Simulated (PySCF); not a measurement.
# C4H9OS: results and run times by method

C4H9OS (SMILES COCC(C)[S-]) has 15 atoms, and is taken here with a charge of −1 and with spin multiplicity 1. An NMR calculation at the PBE0/pcSseg-1 level (154 basis functions) took 21 s in PySCF, on 1 thread of an AMD EPYC 7R13 (Zen 3).

Neighbour distances: C–S 1.82 Å, C–O 1.41 to 1.42 Å, C–C 1.53 to 1.54 Å, C–H 1.09 to 1.10 Å. NMR calculations, run with PySCF 2.14.0 (with in-house routines). Settings: density fitting. Hardware for each run: 1 thread of an AMD EPYC 7R13 (Zen 3).

| Method | Basis | Mean C shielding (ppm) | Mean H shielding (ppm) | HOMO–LUMO gap (eV) | Wall time | Notes |
| --- | --- | --- | --- | --- | --- | --- |
| OLYP | IGLO-II (199 functions) | 128.6 | 28.85 | 3.28 | 27 s |  |
| PBE0 | pcSseg-1 (154 functions) | 129.9 | 28.64 | 5.42 | 21 s | also field gradients |

No ratio is drawn from the two times, since the runs differ in settings.

Each time is the wall time of a single run on a shared host, where other jobs can slow it. Results belong to these settings; their convergence is not shown here.
